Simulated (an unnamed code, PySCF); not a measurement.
# C3H6Br: results and run times by method

C3H6Br (SMILES CC[CH]Br) has 10 atoms, and is taken here as neutral and with spin multiplicity 2. A run at the CCSD(T)/def2-SVP level (104 basis functions) took 20 s in the unnamed code, on 2 threads of an Intel Xeon 6975P-C (Granite Rapids).

Neighbour distances: C–Br 1.88 Å, C–C 1.49 to 1.54 Å, C–H 1.09 to 1.10 Å. Single points, run with the unnamed code. Settings: unrestricted. Each run used 2 threads of an Intel Xeon 6975P-C (Granite Rapids).

| Method | Basis | Energy (hartree) | Correlation energy (hartree) | Dipole (D) | Wall time | Notes |
| --- | --- | --- | --- | --- | --- | --- |
| PBE0 | def2-TZVPD (222 functions) | −2691.62956 | – | 1.64 | 7.2 s | also forces |
| MP2 | def2-TZVPP (225 functions) | −2690.28634 | −0.77113 | – | 5.4 s | 12 frozen orbitals |
| CCSD(T) | def2-SVP (104 functions) | −2689.76919 | −0.69844 | – | 20 s | 12 frozen orbitals |

No ratio to PBE0/def2-TZVPD is drawn for MP2/def2-TZVPP or CCSD(T)/def2-SVP, since the runs differ in settings.

Another geometry was used too. Neighbour distances: C–Br 1.87 Å, C–C 1.49 to 1.52 Å, C–H 1.09 to 1.11 Å. Single points, run with PySCF 2.14.0 (with in-house routines). Settings: def2-TZVP (177 functions); unrestricted; density fitting. Hardware for each run: 1 thread of an Arm Neoverse V1.

| Method | Energy (hartree) | Dipole (D) |
| --- | --- | --- |
| BP86-D3(BJ) | −2692.35670 | 1.45 |
| PBE0-D3(BJ) | −2691.63524 | 1.55 |

Another geometry was used too. Neighbour distances: C–Br 1.86 Å, C–C 1.48 to 1.53 Å, C–H 1.07 to 1.10 Å. Single point, run with the unnamed code. Settings: def2-SVP (104 functions); unrestricted; no search from other starts. r²SCAN-D4 took 2.4 s on 2 threads of an Intel Xeon 6975P-C (Granite Rapids). Result: energy −2691.55105 hartree.

The CCSD(T)/def2-SVP run was launched with `dft run input.yaml --threads 2 --pin off --max-ram 4350MiB --events-out events.jsonl --progress --plain --runs-dir runs`.

Each time is the wall time of a single run on a host shared with other jobs, which makes it rough. The unnamed code was a development build of December 2026, and later builds may differ in speed. Unless noted, its times include a search for a lower state from other starts. The results hold for the settings shown, and need not be converged.
